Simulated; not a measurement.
# Na2AlH: results and run times by method

Na2AlH has 4 atoms, and is taken here as neutral and with spin multiplicity 1. A run at the CCSD(T)/def2-TZVPP level (120 basis functions) took 15 s, on 2 threads of an Arm Neoverse V2. Every run below took under a minute.

Neighbour distances: Na–Al 2.95 Å, Al–H 1.64 Å. Single points, computed with an electronic-structure code. Settings: def2-TZVPP (120 functions). Each one ran with 2 threads of an Arm Neoverse V2.
- PBE-D4: 2.7 s; energy −567.22050 hartree
- r²SCAN-D4: 2.5 s; energy −567.48753 hartree
- B3LYP-D4: 1.4 s; energy −567.64207 hartree
- PBE0-D4: 1.4 s; energy −567.26752 hartree, HOMO–LUMO gap 2.03 eV
- ωB97M-V: 6.5 s; energy −567.52589 hartree
- CCSD(T) (7 frozen orbitals): 15 s; energy −566.63760 hartree, correlation energy −0.46818 hartree

With matching settings and hardware, r²SCAN-D4 took about as long as PBE-D4, ωB97M-V about 2.4 times as long and CCSD(T) about 5.4 times as long.

The CCSD(T) run was launched with `dft run in.yaml --threads 2 --pin off --events-out ev --progress --plain --max-ram 4352MiB`.

Times are wall-clock times, each measured once on a host shared with other jobs, which makes it rough. The program was a development build of December 2026, and later builds may differ in speed. Unless noted, its times include a search for a lower state from other starts. The results hold for the settings shown, and need not be converged.
